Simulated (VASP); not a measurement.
ThIn2: results and run times by method

The system is a crystal of composition ThIn2. A run at the r²SCAN level (3 atoms, 8×8×8 k mesh) took 8.6 min in VASP, with 1 MPI rank on an Intel Xeon.

Cell: 3 atoms, space group P6/mmm, edges of 4.802, 4.802 and 4.157 Å, angles of 90°, 90° and 120°, 27.67 Å³ per atom. Single points with forces and stress, run with VASP 6.6.1. Settings: an 8×8×8 k mesh; no spin polarisation.

Method  Basis                   Gap (eV)  Pressure (GPa)  Wall time  Hardware                      Notes
LDA     PAW (In_d, Th), 500 eV  none      −5.2            1.7 min    1 MPI rank, AMD EPYC (Zen 5)  also fields on a grid
PBEsol  PAW (In_d, Th), 500 eV  none      −3.3            99 s       1 MPI rank, AMD EPYC (Zen 5)  also fields on a grid
r²SCAN  PAW (In_d, Th), 800 eV  none      −0.8            8.6 min    1 MPI rank, Intel Xeon

No ratio to LDA is drawn for r²SCAN, since the runs differ in hardware and settings. The time of r²SCAN includes a first step with PBE, which took 2.6 min.

Each step of the r²SCAN run was launched with:
    mpirun -np 1 vasp_std > vasp.out

Times are wall-clock times, each measured once on a shared host, where other jobs can slow it. Results belong to these settings; their convergence is not shown here.
